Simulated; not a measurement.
# What HF and r²SCAN cost for CHGeN

CHGeN (SMILES N=[C]=[Ge]) has 4 atoms, and is taken here as neutral and with spin multiplicity 1. A run at the r²SCAN-D4/def2-SVP level (65 basis functions) finished in 1.4 s, on 1 thread of an Arm Neoverse V1. Every run below took under ten seconds.

Neighbour distances: Ge–C 1.82 Å, C–N 1.23 Å, N–H 1.02 Å. Single points, run with an electronic-structure code. Hardware for each run: 1 thread of an Arm Neoverse V1.
- r²SCAN-D4 (def2-SVP, 65 functions; no search from other starts): 1.4 s; energy −2169.96985 hartree
- HF (STO-3G, 29 functions): 0.22 s; energy −2143.31234 hartree

No ratio is drawn from the two times, since the runs differ in settings.

The r²SCAN-D4/def2-SVP run was launched with `dft run input.yaml --threads 1 --pin off --max-ram 2610MiB --events-out events.jsonl --progress --plain --runs-dir runs`.

Each time is the wall time of a single run on a host shared with other jobs, which makes it rough. The times of the program are those of a development build of December 2026. Unless noted, its times include a search for a lower state from other starts. Results belong to these settings; their convergence is not shown here.
